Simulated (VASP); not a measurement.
# How long does HSE06 take for La2P2?

The system is a slab of composition La2P2. A run at the HSE06 level (4 atoms, 2×2×1 k mesh) needed 72 s in VASP, on one NVIDIA H100 GPU and 1 MPI rank on an AMD EPYC 7R13 (Zen 3). Every run below took under five minutes.

Cell: 4 atoms, edges of 4.260, 4.260 and 28.900 Å, angles of 90°. Single point with forces and stress, computed with VASP 6.6.1. Settings: plane waves to 520 eV with PAW (La, P); a 2×2×1 k mesh; no spin polarisation. HSE06 took 72 s on one NVIDIA H100 GPU and 1 MPI rank on an AMD EPYC 7R13 (Zen 3). Result: gap 0.57 eV, largest force 0.253 eV/Å.

The time of HSE06 includes a first step with PBE, which took 25 s.

Another structure of this composition: 4 atoms, edges of 4.260, 4.260 and 17.218 Å, angles of 90°, 90° and 60°. Single point with forces and stress, run with VASP 6.6.1. Settings: plane waves to 400 eV with PAW (La, P); a 5×5×1 k mesh; no spin polarisation. PBEsol took 69 s with 1 MPI rank on an Intel Xeon Platinum 8488C (Sapphire Rapids). Result: no gap, largest force 1.346 eV/Å.

The forces show that the atoms are well away from equilibrium.

Each step of the HSE06 run was launched with `mpirun -np 1 vasp_std > vasp.out`.

Each time is the wall time of a single run on a host shared with other jobs, which makes it rough. Gaps lie between the cell's highest filled and lowest empty level on the k mesh. The 2×2×1 mesh is coarse, and a denser one would cost more. The results hold for the settings shown, and need not be converged.
